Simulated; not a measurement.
# The cost of calculations on C2H6GeSe

C2H6GeSe (SMILES C[C]([GeH3])=[Se]) has 10 atoms, and is taken here as neutral and with spin multiplicity 1. A run at the CCSD(T)/def2-TZVPP level (242 basis functions) needed 7.5 s, on one NVIDIA H100 GPU and 2 threads of an AMD EPYC 7R13 (Zen 3). Every run below took under a minute.

Neighbour distances include: C–Se 1.76 Å, Ge–C 1.97 Å, C–C 1.49 Å, Ge–H 1.53 to 1.54 Å. Single points, computed with an electronic-structure code.

| Method | Basis | Energy (hartree) | Correlation energy (hartree) | HOMO–LUMO gap (eV) | Dipole (D) | Wall time | Hardware | Notes |
| --- | --- | --- | --- | --- | --- | --- | --- | --- |
| BLYP-D4 | def2-TZVPP (242 functions) | −4558.43480 | – | 1.56 | – | 4.4 s | 2 threads, AMD EPYC 7R13 (Zen 3) |  |
| revPBE-D4 | def2-TZVPP (242 functions) | −4558.01255 | – | 1.58 | – | 3.3 s | 2 threads, AMD EPYC 7R13 (Zen 3) |  |
| B97M-V | def2-TZVPP (242 functions) | −4557.54865 | – | 2.06 | – | 15 s | 2 threads, AMD EPYC 7R13 (Zen 3) |  |
| r²SCAN-D4 | def2-TZVPP (242 functions) | −4558.30128 | – | 1.83 | 2.18 | 9.0 s | 2 threads, AMD EPYC 7R13 (Zen 3) | also forces |
| BHLYP-D4 | def2-TZVPP (242 functions) | −4558.29191 | – | 5.49 | – | 6.0 s | 2 threads, AMD EPYC 7R13 (Zen 3) |  |
| HSE06-D4 | def2-TZVPP (242 functions) | −4557.72767 | – | 2.74 | – | 6.0 s | 2 threads, AMD EPYC 7R13 (Zen 3) |  |
| PBE0-D4 | def2-TZVPP (242 functions) | −4557.72955 | – | 3.52 | – | 6.5 s | 2 threads, AMD EPYC 7R13 (Zen 3) |  |
| B2PLYP | def2-TZVPP (242 functions) | −4557.54688 | – | – | – | 12 s | 2 threads, AMD EPYC 7R13 (Zen 3) | 20 frozen orbitals |
| MP2 | def2-QZVPP (472 functions) | −4555.97880 | −1.45957 | – | – | 6.5 s | 1 × NVIDIA H100 + 2 threads, AMD EPYC 7R13 (Zen 3) | 20 frozen orbitals |
| RPA@PBE | def2-TZVPP (242 functions) | −4555.75200 | −1.39475 | – | – | 11 s | 2 threads, AMD EPYC 7R13 (Zen 3) | 20 frozen orbitals |
| CCSD(T) | def2-TZVPP (242 functions) | −4555.36543 | −0.93914 | – | – | 7.5 s | 1 × NVIDIA H100 + 2 threads, AMD EPYC 7R13 (Zen 3) | 20 frozen orbitals |

On like hardware and at like settings, B97M-V/def2-TZVPP took about 4.4 times as long as revPBE-D4/def2-TZVPP, HSE06-D4/def2-TZVPP about 1.8 times and B2PLYP/def2-TZVPP about 3.5 times. No ratio to revPBE-D4/def2-TZVPP is drawn for some of the others, because of different hardware or settings or possibly different loads on the hosts.

The CCSD(T)/def2-TZVPP run was launched with `dft run in.yaml --threads 2 --pin off --events-out ev --progress --plain --max-ram 22528MiB --backend cuda --devices 0, --max-vram 18GiB`.

Each time is the wall time of a single run on a shared host, where other jobs can slow it. Other jobs may have used the GPU too. The times of the program are those of a development build of December 2026. Unless noted, its times include a search for a lower state from other starts. The results hold for the settings shown, and need not be converged.
